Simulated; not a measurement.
# CH3LiS: results and run times by method

CH3LiS has 6 atoms, and is taken here as neutral and with spin multiplicity 1. A run at the CCSD(T)/def2-TZVPP level (134 basis functions) needed 6.0 s, on 2 threads of an Arm Neoverse V1. Every run below took under ten seconds.

Neighbour distances: C–S 1.83 Å, Li–S 2.10 Å, Li–C 2.38 Å, C–H 1.09 to 1.11 Å. Single points, computed with an electronic-structure code. Settings: def2-TZVPP (134 functions). Each one ran with 2 threads of an Arm Neoverse V1.
- PBE-D4: 1.4 s; energy −445.42396 hartree
- r²SCAN-D4: 3.0 s; energy −445.61613 hartree
- B3LYP-D4: 2.0 s; energy −445.70919 hartree
- PBE0-D4: 1.9 s; energy −445.46797 hartree, HOMO–LUMO gap 3.97 eV
- ωB97M-V: 6.5 s; energy −445.61794 hartree
- CCSD(T) (6 frozen orbitals): 6.0 s; energy −445.09394 hartree, correlation energy −0.45054 hartree

On like hardware and at like settings, r²SCAN-D4 took about 2.2 times as long as PBE-D4, ωB97M-V about 4.8 times and CCSD(T) about 4.4 times.

The CCSD(T) run was launched with `dft run in.yaml --threads 2 --pin off --events-out ev --progress --plain --max-ram 4352MiB`.

Each time is the wall time of a single run on a host shared with other jobs, which makes it rough. The program was a development build of December 2026, and later builds may differ in speed. Unless noted, its times include a search for a lower state from other starts. The results hold for the settings shown, and need not be converged.
